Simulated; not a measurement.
# BGe2H at 10 levels of theory: results, times and hardware

BGe2H has 4 atoms, and is taken here as neutral and with spin multiplicity 1. A run at the CCSDT(Q)/cc-pVTZ level (130 basis functions) needed 15 s, on one NVIDIA H100 GPU and 2 threads of an AMD EPYC 7R13 (Zen 3). Every run below took under five minutes.

Neighbour distances: Ge–Ge 2.28 Å, B–Ge 2.10 Å, Ge–H 1.54 Å. Single points, run with an electronic-structure code. Settings: cc-pVTZ (130 functions).

| Method | Energy (hartree) | Correlation energy (hartree) | Wall time | Hardware | Notes |
| --- | --- | --- | --- | --- | --- |
| PBE | −4178.69632 | – | 40 s | 1 thread, AMD EPYC 7R13 (Zen 3) | unrestricted |
| r²SCAN | −4179.32308 | – | 2.3 min | 1 thread, AMD EPYC 7R13 (Zen 3) | unrestricted |
| HF | −4175.92126 | – | 72 s | 1 thread, AMD EPYC 7R13 (Zen 3) | unrestricted |
| B3LYP | −4179.45660 | – | 49 s | 1 thread, AMD EPYC 7R13 (Zen 3) | unrestricted |
| PBE0 | −4178.79370 | – | 49 s | 1 thread, AMD EPYC 7R13 (Zen 3) | unrestricted |
| ωB97M-V | −4179.10836 | – | 59 s | 1 thread, AMD EPYC 7R13 (Zen 3) | unrestricted |
| B2PLYP | −4178.49966 | – | 1.7 min | 1 thread, AMD EPYC 7R13 (Zen 3) | 29 frozen orbitals; unrestricted |
| RPA@PBE | −4176.36562 | −0.53548 | 46 s | 1 thread, AMD EPYC 7R13 (Zen 3) | 29 frozen orbitals; unrestricted |
| CCSD(T) | −4176.22337 | −0.32544 | 30 s | 1 thread, AMD EPYC 7R13 (Zen 3) | 29 frozen orbitals |
| CCSDT(Q) | −4176.23182 | −0.33388 | 15 s | 1 × NVIDIA H100 + 2 threads, AMD EPYC 7R13 (Zen 3) | 29 frozen orbitals |

No ratio to PBE is drawn for the higher levels, because of different hardware or settings or searches for a lower state. ⟨S²⟩ of the unrestricted determinant reaches 1.76, against 0.00 for a pure spin state. CCSDT(Q) lies 8.45 millihartree below CCSD(T). The T1 diagnostic reaches 0.088, so coupled cluster is less dependable here than usual.

The CCSDT(Q) run was launched with `dft run in.yaml --threads 2 --pin off --events-out ev --progress --plain --max-ram 24576MiB --backend cuda --devices 0, --max-vram 18GiB`.

Times are wall-clock times, each measured once on a host shared with other jobs, which makes it rough. Other jobs may have used the GPU too. The program was a development build of December 2026, and later builds may differ in speed. Unless noted, its times include a search for a lower state from other starts. Results belong to these settings; their convergence is not shown here.
